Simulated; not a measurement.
What PBE and r²SCAN cost for I

The system is a crystal of composition I. A run at the r²SCAN level (1 atom, 16×16×18 k mesh) needed 4.3 min, on 1 thread of an Intel Xeon at 2.5 GHz (Skylake/Cascade Lake). Every run below took under five minutes.

Cell: 1 atom, space group Cmmm, edges of 5.206, 5.206 and 2.958 Å, angles of 90°, 90° and 136.3°, 55.41 Å³ per atom. Single points with forces, stress, bands on a path, DOS, Bader charges and populations, computed with an electronic-structure code. Settings: a 16×16×18 k mesh; no spin polarisation. Each run used 1 thread of an Intel Xeon at 2.5 GHz (Skylake/Cascade Lake).

Method  Basis        Gap (eV)  Pressure (GPa)  Wall time  Notes
LDA     PAW, 420 eV  none      −1.6            2.4 min    also fields on a grid
PBE     PAW, 420 eV  none      0.0             2.1 min    also fields on a grid
r²SCAN  PAW, 500 eV  none      −0.3            4.3 min

No ratio to PBE is drawn for r²SCAN, since the runs differ in settings.

The r²SCAN run was launched with:
    dft run input.yaml --threads 1 --pin off --max-ram 2560MiB --backend cpu --events-out ev --progress --plain --runs-dir out

Each time is the wall time of a single run on a host shared with other jobs, which makes it rough. The program was a development build of December 2026, and later builds may differ in speed. Results belong to these settings; their convergence is not shown here.
